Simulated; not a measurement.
# The cost of calculations on GeS

The system is a crystal of composition GeS. A run at the HSE06 level (2 atoms, 6×6×6 k mesh) needed 43 s, on 2 threads of an Intel Xeon at 2.5 GHz (Skylake/Cascade Lake). Every run below took under a minute.

Cell: 2 atoms, space group Pm-3m, edges of 3.334 Å, angles of 90°, 18.54 Å³ per atom. Single points with forces and stress, computed with an electronic-structure code. Settings: no spin polarisation.

| Method | Basis | k mesh | Gap (eV) | Pressure (GPa) | Wall time | Hardware | Notes |
| --- | --- | --- | --- | --- | --- | --- | --- |
| PBE | PAW, 420 eV | 6×6×6 | none | 0.5 | 0.36 s | 4 threads, Arm Neoverse V1 |  |
| r²SCAN | PAW, 500 eV | 8×8×8 | none | 0.0 | 4.5 s | 2 threads, Intel Xeon at 2.5 GHz (Skylake/Cascade Lake) | also bands on a path and fields on a grid |
| HSE06 | PAW, 420 eV | 6×6×6 | none | −1.7 | 43 s | 2 threads, Intel Xeon at 2.5 GHz (Skylake/Cascade Lake) | also fields on a grid |

No ratio to PBE is drawn for r²SCAN or HSE06, since the runs differ in hardware and settings.

Starting cell: 2 atoms, space group Pm-3m, edges of 3.345 Å, angles of 90°, 18.71 Å³ per atom. Relaxation of cell and atoms, computed with an electronic-structure code. Further output: fields on a grid. Settings: plane waves to 500 eV with PAW; an 8×8×8 k mesh; no spin polarisation. r²SCAN took 13 s on 2 threads of an Intel Xeon at 2.5 GHz (Skylake/Cascade Lake). Result: relaxed volume 18.54 Å³/atom, no gap.

The HSE06 run was launched with `dft run input.yaml --threads 2 --pin off --max-ram 2211MiB --backend cpu --events-out ev --progress --plain --runs-dir out`.

Each time is the wall time of a single run on a host shared with other jobs, which makes it rough. The times of the program are those of a development build of December 2026. Results belong to these settings; their convergence is not shown here.
